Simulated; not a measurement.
# What HF and r²SCAN cost for C6H5NO

C6H5NO (SMILES C#Cc1cccn1O) has 13 atoms, and is taken here as neutral and with spin multiplicity 1. A run at the r²SCAN-D4/def2-SVP level (137 basis functions) finished in 5.4 s, on 2 threads of an Intel Xeon at 2.5 GHz (Skylake/Cascade Lake). Every run below took under ten seconds.

Neighbour distances include: N–O 1.38 Å, C–N 1.34 to 1.36 Å, C–C 1.20 to 1.40 Å, O–H 0.97 Å. Single points, computed with an electronic-structure code. Each run used 2 threads of an Intel Xeon at 2.5 GHz (Skylake/Cascade Lake).

| Method | Basis | Energy (hartree) | HOMO–LUMO gap (eV) | Wall time | Notes |
| --- | --- | --- | --- | --- | --- |
| r²SCAN-D4 | def2-SVP (137 functions) | −361.00930 | 4.44 | 5.4 s | no search from other starts |
| HF | STO-3G (45 functions) | −354.74998 | – | 0.98 s |  |

No cost ratio is given, since the runs differ in settings.

The r²SCAN-D4/def2-SVP run was launched with `dft run input.yaml --threads 2 --pin off --max-ram 5220MiB --events-out events.jsonl --progress --plain --runs-dir runs`.

Times are wall-clock times, each measured once on a host shared with other jobs, which makes it rough. The times of the program are those of a development build of December 2026. Unless noted, its times include a search for a lower state from other starts. The results hold for the settings shown, and need not be converged.
